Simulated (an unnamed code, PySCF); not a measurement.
# Timings for CH8O2Si2: PBE, CCSD(T) and more

CH8O2Si2 (SMILES CO[SiH](O)[SiH3]) has 13 atoms, and is taken here as neutral and with spin multiplicity 1. A run at the CCSD(T)/def2-TZVPP level (289 basis functions) took 6.0 s in the unnamed code, on one NVIDIA H100 GPU and 2 threads of an AMD EPYC 7R13 (Zen 3).

Neighbour distances include: Si–Si 2.33 Å, Si–O 1.64 to 1.65 Å, C–O 1.41 Å, Si–H 1.49 to 1.50 Å. Single points, run with the unnamed code. Hardware for each run: one NVIDIA H100 GPU and 2 threads of an AMD EPYC 7R13 (Zen 3).

| Method | Basis | Energy (hartree) | Correlation energy (hartree) | HOMO–LUMO gap (eV) | Dipole (D) | Wall time | Notes |
| --- | --- | --- | --- | --- | --- | --- | --- |
| PBE-D4 | def2-TZVPP (289 functions) | −772.01100 | – | 5.76 | 2.26 | 2.6 s | also forces |
| r²SCAN-D4 | def2-TZVPP (289 functions) | −772.37767 | – | 6.41 | 2.31 | 2.9 s | also forces |
| PBE0-D4 | def2-TZVPP (289 functions) | −772.07837 | – | 7.92 | – | 2.8 s |  |
| ωB97M-V | def2-TZVPP (289 functions) | −772.40690 | – | 11.68 | 2.37 | 5.5 s | also forces |
| ωB97X-V | def2-TZVPP (289 functions) | −772.37667 | – | 12.24 | – | 3.3 s |  |
| B2PLYP | def2-TZVPP (289 functions) | −772.15064 | – | – | – | 3.0 s | 13 frozen orbitals |
| MP2 | def2-QZVPP (551 functions) | −771.30331 | −0.96938 | – | – | 4.5 s | 13 frozen orbitals |
| CCSD(T) | def2-TZVPP (289 functions) | −771.29216 | −0.98613 | – | – | 6.0 s | 13 frozen orbitals |

No ratio to PBE-D4/def2-TZVPP is drawn for the higher levels, because of different settings or a GPU on a shared host.

Another geometry was used too. Neighbour distances include: Si–Si 2.34 Å, Si–O 1.64 to 1.65 Å, C–O 1.41 Å, Si–H 1.49 Å. Single points, computed with PySCF 2.14.0. Hardware for each run: 1 thread of an Intel Xeon at 2.7 GHz.

| Method | Basis | Energy (hartree) | Correlation energy (hartree) | HOMO–LUMO gap (eV) | Dipole (D) | Notes |
| --- | --- | --- | --- | --- | --- | --- |
| PBE | cc-pVDZ (118 functions) | −771.87528 | – | 5.96 | 1.28 | also forces |
| HF | def2-SVP (118 functions) | −769.85401 | – | 14.38 | 1.28 | also forces |
| PBE0 | def2-SVP (118 functions) | −771.62479 | – | 8.12 | 1.31 | also forces |
| CCSD | 6-31+G* (114 functions) | −770.85616 | −0.70453 | – | – | 13 frozen orbitals |

No ratio to PBE/cc-pVDZ is drawn for PBE0/def2-SVP or CCSD/6-31+G*, since the runs differ in settings.

The CCSD(T)/def2-TZVPP run was launched with `dft run in.yaml --threads 2 --pin off --events-out ev --progress --plain --max-ram 31744MiB --backend cuda --devices 0, --max-vram 18GiB`.

Times are wall-clock times, each measured once on a host shared with other jobs, which makes it rough. Other jobs may have used the GPU too. The times of the unnamed code are those of a development build of December 2026. Unless noted, its times include a search for a lower state from other starts. The results hold for the settings shown, and need not be converged.
